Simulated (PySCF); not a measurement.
What PBE0 and B3LYP cost for C5H14As2

C5H14As2 (SMILES CC[AsH]CC[AsH]C) has 21 atoms, and is taken here as neutral and with spin multiplicity 1. An NMR calculation at the B3LYP/pcSseg-1 level (237 basis functions) finished in 2.7 min in PySCF, on 1 thread of an Intel Xeon at 2.5 GHz. Every run below took under five minutes.

Neighbour distances: C–As 1.97 to 1.99 Å, C–C 1.52 Å, As–H 1.53 Å, C–H 1.10 Å. NMR calculations, run with PySCF 2.14.0 (with in-house routines). Settings: pcSseg-1 (237 functions); density fitting. Hardware for each run: 1 thread of an Intel Xeon at 2.5 GHz.

Method  Mean C shielding (ppm)  Mean H shielding (ppm)  HOMO–LUMO gap (eV)  Wall time  Notes
B3LYP   163.4                   29.82                   6.62                2.7 min
PBE0    170.5                   29.62                   7.21                2.7 min    continuum solvent, water

No cost ratio is given, since the runs differ in settings.

Each time is the wall time of a single run on a host shared with other jobs, which makes it rough. The results hold for the settings shown, and need not be converged.
